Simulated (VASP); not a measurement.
# The cost of calculations on CrMnF5

The system is a crystal of composition CrMnF5. A run at the r²SCAN level (14 atoms, 2×2×2 k mesh) took 14 min in VASP, with 1 MPI rank on an Intel Xeon.

Cell: 14 atoms, space group C2/c, edges of 5.432, 5.432 and 7.381 Å, angles of 69.5°, 69.5° and 70.8°, 13.26 Å³ per atom. Single points with forces, stress and populations, computed with VASP 6.6.1. Settings: a 2×2×2 k mesh; spin-polarised.
- PBE (plane waves to 600 eV with PAW (Cr_pv, F, Mn_pv)): 6.2 min with 1 MPI rank on an Intel Xeon Platinum 8481C (Sapphire Rapids); gap 1.28 eV, pressure 2.7 GPa, largest force 1.140 eV/Å, net moment 16.00 μB
- r²SCAN (plane waves to 660 eV with PAW (Cr_pv, F, Mn_pv)): 14 min with 1 MPI rank on an Intel Xeon; gap 1.22 eV, pressure −0.9 GPa, largest force 1.269 eV/Å, net moment 16.00 μB

No cost ratio is given, since the runs differ in hardware and settings. The forces show that the atoms are well away from equilibrium. The time of r²SCAN includes a first step with PBE, which took 4.5 min.

Each step of the r²SCAN run was launched with `mpirun -np 1 vasp_std > vasp.out`.

Each time is the wall time of a single run on a shared host, where other jobs can slow it. Gaps are read on the k mesh, which can miss the band edges. The results hold for the settings shown, and need not be converged.
